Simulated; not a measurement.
# How long does CCSD(T) take for C4H11AlO?

C4H11AlO (SMILES C[CH2][Al]([CH3])[O]C) has 17 atoms, and is taken here as neutral and with spin multiplicity 1. A run at the CCSD(T)/def2-SVP level (143 basis functions) finished in 75 s, on 2 threads of an Intel Xeon at 2.5 GHz (Skylake/Cascade Lake). Every run below took under five minutes.

Neighbour distances include: Al–O 1.71 Å, Al–C 1.96 to 1.97 Å, C–O 1.39 Å, C–C 1.54 Å. Single points, run with an electronic-structure code. Each one ran with 2 threads of an Intel Xeon at 2.5 GHz (Skylake/Cascade Lake).
- MP2 (def2-TZVPP, 351 functions; 10 frozen orbitals): 39 s; energy −475.83491 hartree, correlation energy −1.02538 hartree
- CCSD(T) (def2-SVP, 143 functions; 10 frozen orbitals): 75 s; energy −475.38267 hartree, correlation energy −0.92263 hartree

No cost ratio is given, since the runs differ in settings.

Another geometry was used too. Neighbour distances include: Al–O 1.65 Å, Al–C 2.00 to 2.02 Å, C–O 1.40 Å, C–C 1.53 Å. Single point, computed with an electronic-structure code. Settings: def2-SVP (143 functions); no search from other starts. r²SCAN-D4 took 13 s on 2 threads of an Intel Xeon at 2.5 GHz (Skylake/Cascade Lake). Result: energy −476.32732 hartree, HOMO–LUMO gap 5.46 eV.

The CCSD(T)/def2-SVP run was launched with `dft run input.yaml --threads 2 --pin off --max-ram 5220MiB --events-out events.jsonl --progress --plain --runs-dir runs`.

Each time is the wall time of a single run on a host shared with other jobs, which makes it rough. The times of the program are those of a development build of December 2026. Unless noted, its times include a search for a lower state from other starts. Results belong to these settings; their convergence is not shown here.
